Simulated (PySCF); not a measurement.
# C5H13AsGe: results and run times by method

C5H13AsGe (SMILES C=C[CH2][GeH2][AsH]CC) has 20 atoms, and is taken here as neutral and with spin multiplicity 1. An NMR calculation at the PBE0/pcSseg-1 level (232 basis functions) finished in 56 s in PySCF, on 1 thread of an Arm Neoverse V1. Every run below took under five minutes.

Neighbour distances include: Ge–As 2.42 Å, C–As 1.99 Å, Ge–C 1.98 Å, C–C 1.34 to 1.52 Å. NMR calculations, run with PySCF 2.14.0 (with in-house routines). Settings: pcSseg-1 (232 functions); density fitting. Each one ran with 1 thread of an Arm Neoverse V1.

| Method | Mean C shielding (ppm) | Mean H shielding (ppm) | HOMO–LUMO gap (eV) | Wall time | Notes |
| --- | --- | --- | --- | --- | --- |
| PBE0 | 120.3 | 28.35 | 6.89 | 56 s | also field gradients |
| ωB97X-D | 120.7 | 28.52 | 10.38 | 66 s |  |

No ratio is drawn from the two times, since the runs differ in settings.

Each time is the wall time of a single run on a host shared with other jobs, which makes it rough. The results hold for the settings shown, and need not be converged.
